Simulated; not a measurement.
# C2H4BClF: results and run times by method

C2H4BClF has 9 atoms, and is taken here with a charge of +1 and with spin multiplicity 1. A run at the CCSD(T)/def2-SVP level (94 basis functions) finished in 8.4 s, on 2 threads of an Intel Xeon at 2.5 GHz (Skylake/Cascade Lake). Every run below took under a minute.

Neighbour distances include: C–Cl 1.95 Å, B–Cl 1.92 Å, B–F 1.28 Å, C–C 1.53 Å. Single points, computed with an electronic-structure code. Each one ran with 2 threads of an Intel Xeon at 2.5 GHz (Skylake/Cascade Lake).
- PBE0 (def2-TZVPD, 233 functions; also forces): 23 s; energy −662.98847 hartree, HOMO–LUMO gap 8.35 eV
- MP2 (def2-TZVPP, 222 functions; 9 frozen orbitals): 8.1 s; energy −662.41079 hartree, correlation energy −0.85084 hartree
- CCSD(T) (def2-SVP, 94 functions; 9 frozen orbitals): 8.4 s; energy −661.88730 hartree, correlation energy −0.72775 hartree

No ratio to PBE0/def2-TZVPD is drawn for MP2/def2-TZVPP or CCSD(T)/def2-SVP, since the runs differ in settings.

Another geometry was used too. Neighbour distances include: C–Cl 1.81 Å, B–Cl 1.84 Å, B–F 1.27 Å, C–C 1.54 Å. Single point, computed with an electronic-structure code. Settings: def2-SVP (94 functions); no search from other starts. r²SCAN-D4 took 3.9 s on 2 threads of an Intel Xeon at 2.5 GHz (Skylake/Cascade Lake). Result: energy −662.82823 hartree.

The CCSD(T)/def2-SVP run was launched with `dft run input.yaml --threads 2 --pin off --max-ram 4350MiB --events-out events.jsonl --progress --plain --runs-dir runs`.

Each time is the wall time of a single run on a shared host, where other jobs can slow it. The program was a development build of December 2026, and later builds may differ in speed. Unless noted, its times include a search for a lower state from other starts. The results hold for the settings shown, and need not be converged.
